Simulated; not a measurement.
# The cost of calculations on GaPH

GaPH has 3 atoms, and is taken here with a charge of +1 and with spin multiplicity 1. A run at the CCSD(T)/def2-QZVPP level (189 basis functions) finished in 60 s, on 1 thread of an Arm Neoverse N1. Every run below took under five minutes.

Neighbour distances: Ga–P 2.13 Å, Ga–H 1.55 Å. Single points, computed with an electronic-structure code. Hardware for each run: 1 thread of an Arm Neoverse N1.

| Method | Basis | Energy (hartree) | Correlation energy (hartree) | Wall time | Notes |
| --- | --- | --- | --- | --- | --- |
| BLYP | def2-QZVPP (189 functions) | −2266.59193 | – | 67 s | unrestricted |
| PBE | def2-QZVPP (189 functions) | −2266.06005 | – | 71 s | unrestricted |
| B97M-V | def2-QZVPP (189 functions) | −2266.04473 | – | 4.0 min | unrestricted |
| r²SCAN | def2-QZVPP (189 functions) | −2266.46992 | – | 2.0 min | unrestricted |
| HF | def2-QZVPP (189 functions) | −2264.32258 | – | 34 s | unrestricted |
| B3LYP | def2-QZVPP (189 functions) | −2266.57902 | – | 92 s | unrestricted |
| PBE0 | def2-QZVPP (189 functions) | −2266.12365 | – | 82 s | unrestricted |
| ωB97M-V | def2-QZVPP (189 functions) | −2266.37339 | – | 3.2 min | unrestricted |
| B2PLYP | def2-QZVPP (189 functions) | −2265.96898 | – | 74 s | 19 frozen orbitals; unrestricted |
| MP2 | cc-pVDZ (50 functions) | −2264.32805 | −0.14572 | 2.8 s | 14 frozen orbitals; also forces |
| RPA@PBE | cc-pVDZ (50 functions) | −2264.44996 | −0.24843 | 18 s | 19 frozen orbitals; unrestricted |
| SC-NEVPT2(6,6) | cc-pVDZ (50 functions) | −2264.32181 | – | 22 s | frozen core |
| CCSD(T) | def2-QZVPP (189 functions) | −2264.48770 | −0.21649 | 60 s | 19 frozen orbitals |

No ratio to PBE/def2-QZVPP is drawn for the higher levels, because of different settings or searches for a lower state. ⟨S²⟩ of the unrestricted determinant reaches 1.03, against 0.00 for a pure spin state.

The CCSD(T)/def2-QZVPP run was launched with `dft run in.yaml --threads 1 --pin off --events-out ev --progress --plain --max-ram 2393MiB`.

Times are wall-clock times, each measured once on a host shared with other jobs, which makes it rough. The times of the program are those of a development build of December 2026. Unless noted, its times include a search for a lower state from other starts. Results belong to these settings; their convergence is not shown here.
